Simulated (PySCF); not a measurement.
# How long does B3LYP take for CH8AsGa?

CH8AsGa (SMILES [CH3][GaH2-][AsH3+]) has 11 atoms, and is taken here as neutral and with spin multiplicity 1. An NMR calculation at the B3LYP/pcSseg-2 level (274 basis functions) needed 32 s in PySCF, on 1 thread of an AMD EPYC 7R43 (Zen 3). Every run below took under five minutes.

Neighbour distances include: Ga–As 2.67 Å, Ga–C 1.98 Å, As–H 1.51 Å, Ga–H 1.58 Å. NMR calculations, computed with PySCF 2.14.0 (with in-house routines). Settings: pcSseg-2 (274 functions); density fitting. Each one ran with 1 thread of an AMD EPYC 7R43 (Zen 3).

| Method | Mean C shielding (ppm) | Mean H shielding (ppm) | HOMO–LUMO gap (eV) | Wall time |
| --- | --- | --- | --- | --- |
| KT2 | 191.1 | 28.78 | 5.22 | 46 s |
| PBE | 187.9 | 28.75 | 5.19 | 48 s |
| B3LYP | 188.0 | 29.05 | 6.68 | 32 s |
| LC-ωPBE | 199.5 | 29.07 | 11.85 | 63 s |
| PBE0 | 194.0 | 28.91 | 7.16 | 32 s |

On like hardware and at like settings, PBE0 took about 0.67 times as long as PBE. A ratio under one can come from fewer iterations or a quieter host.

Times are wall-clock times, each measured once on a shared host, where other jobs can slow it. The results hold for the settings shown, and need not be converged.
